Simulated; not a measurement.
# NiI2 at 8 levels of theory: results, times and hardware

The system is a crystal of composition NiI2. A run at the B3LYP level (3 atoms, 4×4×4 k mesh) finished in 29 min, on 2 threads of an Intel Xeon at 2.5 GHz (Skylake/Cascade Lake).

Cell: 3 atoms, space group R-3m, edges of 6.920 Å, angles of 32.7°, 28.62 Å³ per atom. Single points with forces, stress and bands on a path, computed with an electronic-structure code. Settings: spin-polarised.

| Method | Basis | k mesh | Gap (eV) | Pressure (GPa) | Largest force (eV/Å) | Net moment (μB) | Wall time | Hardware | Notes |
| --- | --- | --- | --- | --- | --- | --- | --- | --- | --- |
| LDA | PAW, 420 eV | 8×8×8 | none | −5.6 | 1.177 | 1.74 | 1.7 min | 2 threads, Intel Xeon at 2.5 GHz (Skylake/Cascade Lake) | also band characters |
| PBEsol | PAW, 420 eV | 8×8×8 | none | −3.5 | 1.026 | 1.91 | 56 s | 2 threads, Intel Xeon at 2.5 GHz (Skylake/Cascade Lake) | also band characters |
| r²SCAN | PAW, 500 eV | 8×8×8 | 0.75 | 0.1 | 0.767 | 2.00 | 2.5 min | 2 threads, Intel Xeon at 2.5 GHz (Skylake/Cascade Lake) | also fields on a grid and band characters |
| HF | PAW, 420 eV | 4×4×4 | 9.05 | 10.4 | 0.134 | 2.00 | 14 min | 2 threads, Arm Neoverse V1 |  |
| B3LYP | PAW, 420 eV | 4×4×4 | 1.98 | 3.4 | 0.558 | 2.00 | 29 min | 2 threads, Intel Xeon at 2.5 GHz (Skylake/Cascade Lake) | also fields on a grid |
| HSE06 | PAW, 420 eV | 4×4×4 | 1.93 | 0.7 | 0.712 | 2.00 | 30 min | 2 threads, Intel Xeon at 2.5 GHz (Skylake/Cascade Lake) |  |
| HSE06 | PAW, 420 eV | 6×6×6 | 2.03 | 0.5 | 0.709 | 2.00 | 5.2 min | 1 × NVIDIA H100 + 2 threads, AMD EPYC 7R13 (Zen 3) | also fields on a grid |
| PBE0 | PAW, 420 eV | 4×4×4 | 2.65 | 0.6 | 0.717 | 2.00 | 28 min | 2 threads, Intel Xeon at 2.5 GHz (Skylake/Cascade Lake) |  |

No ratio to LDA is drawn for the higher levels, since the runs differ in hardware or settings.

The starting cell is the same as above. Relaxations of cell and atoms, computed with an electronic-structure code. Settings: spin-polarised.

| Method | Basis | k mesh | Relaxed volume (Å³/atom) | Gap (eV) | Net moment (μB) | Wall time | Hardware | Notes |
| --- | --- | --- | --- | --- | --- | --- | --- | --- |
| PBE-D4 | PAW, 420 eV | 8×8×8 | 28.34 | 0.03 | 1.97 | 2.3 min | 2 threads, Intel Xeon at 2.5 GHz (Skylake/Cascade Lake) |  |
| r²SCAN | PAW, 500 eV | 6×6×6 | 31.42 | 1.18 | 2.00 | 3.1 min | 1 thread, Arm Neoverse V1 | also populations |

No ratio is drawn from the two times, since the runs differ in hardware and settings.

The B3LYP run was launched with `dft run input.yaml --threads 2 --pin off --max-ram 5632MiB --backend cpu --events-out ev --progress --plain --runs-dir out`.

Each time is the wall time of a single run on a shared host, where other jobs can slow it. Other jobs may have used the GPU too. The program was a development build of December 2026, and later builds may differ in speed. With spin, its times can include a search for a lower state. Gaps are read on the k mesh, which can miss the band edges. Some runs may not have reached the lowest state. Results belong to these settings; their convergence is not shown here.
